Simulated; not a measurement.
Al2H2Br2Cl2 at 4 levels of theory: results, times and hardware

Al2H2Br2Cl2 (SMILES [Cl][AlH-]1[Cl+][AlH-]([Br])[Br+]1) has 8 atoms, and is taken here as neutral and with spin multiplicity 1. A run at the CCSD(T)/def2-SVP level (146 basis functions) needed 39 s, on 2 threads of an Arm Neoverse V2. Every run below took under a minute.

Neighbour distances: Al–Br 2.25 to 2.46 Å, Al–Cl 2.10 to 2.31 Å, Al–H 1.57 Å. Single points, run with an electronic-structure code. Each one ran with 2 threads of an Arm Neoverse V2.

Method   Basis                       Energy (hartree)  Correlation energy (hartree)  HOMO–LUMO gap (eV)  Dipole (D)  Wall time  Notes
PBE0     def2-SVPD (200 functions)   −6552.90751       –                             7.66                0.38        12 s       also forces
MP2      def2-TZVPP (292 functions)  −6550.28174       −1.08773                      –                   –           15 s       38 frozen orbitals
CCSD(T)  def2-SVP (146 functions)    −6548.99481       −0.91462                      –                   –           39 s       38 frozen orbitals

No ratio to PBE0/def2-SVPD is drawn for MP2/def2-TZVPP or CCSD(T)/def2-SVP, since the runs differ in settings.

Another geometry was used too. Neighbour distances: Al–Br 2.24 to 2.49 Å, Al–Cl 2.02 to 2.20 Å, Al–H 1.52 Å. Single point, computed with an electronic-structure code. Settings: def2-SVP (146 functions); no search from other starts. r²SCAN-D4 took 4.8 s on 2 threads of an Arm Neoverse V2. Result: energy −6553.88412 hartree, HOMO–LUMO gap 6.64 eV.

The CCSD(T)/def2-SVP run was launched with:
    dft run input.yaml --threads 2 --pin off --max-ram 6090MiB --events-out events.jsonl --progress --plain --runs-dir runs

Times are wall-clock times, each measured once on a shared host, where other jobs can slow it. The program was a development build of December 2026, and later builds may differ in speed. Unless noted, its times include a search for a lower state from other starts. The results hold for the settings shown, and need not be converged.
